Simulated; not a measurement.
How long does CCSD(T) take for C2H3BrF2?

C2H3BrF2 (SMILES FCC(F)Br) has 8 atoms, and is taken here as neutral and with spin multiplicity 1. A run at the CCSD(T)/def2-TZVPP level (214 basis functions) needed 1.8 min, on 4 threads of an AMD EPYC 7B13 (Zen 3). Every run below took under five minutes.

Neighbour distances: C–Br 1.94 Å, C–F 1.36 to 1.37 Å, C–C 1.51 Å, C–H 1.09 to 1.10 Å. Single points, computed with an electronic-structure code. Each run used 4 threads of an AMD EPYC 7B13 (Zen 3).

Method     Basis                       Energy (hartree)  Correlation energy (hartree)  HOMO–LUMO gap (eV)  Dipole (D)  Wall time  Notes
PBE-D4     def2-TZVPP (214 functions)  −2851.29487       –                             5.75                1.45        1.6 s      also forces
r²SCAN-D4  def2-TZVPP (214 functions)  −2851.82412       –                             6.31                1.55        2.9 s      also forces
B3LYP-D4   def2-TZVPP (214 functions)  −2852.00527       –                             7.57                1.45        3.0 s      also forces
PBE0-D4    def2-TZVPP (214 functions)  −2851.38993       –                             8.12                –           2.0 s
ωB97X-V    def2-TZVPP (214 functions)  −2851.64264       –                             12.80               –           4.3 s
B2PLYP     def2-TZVPP (214 functions)  −2851.40608       –                             –                   –           3.7 s      13 frozen orbitals
MP2        def2-QZVPP (407 functions)  −2850.43765       −1.49660                      –                   –           14 s       13 frozen orbitals
CCSD(T)    def2-TZVPP (214 functions)  −2850.04777       −1.16816                      –                   –           1.8 min    13 frozen orbitals

At the same numerical settings on the same kind of machine, r²SCAN-D4/def2-TZVPP took about 1.8 times as long as PBE-D4/def2-TZVPP, and B3LYP-D4/def2-TZVPP about 1.9 times. No ratio to PBE-D4/def2-TZVPP is drawn for the other higher levels, since the runs differ in settings.

The CCSD(T)/def2-TZVPP run was launched with:
    dft run in.yaml --threads 4 --pin off --events-out ev --progress --plain --max-ram 10444MiB

Times are wall-clock times, each measured once on a host shared with other jobs, which makes it rough. The times of the program are those of a development build of December 2026. Unless noted, its times include a search for a lower state from other starts. Results belong to these settings; their convergence is not shown here.
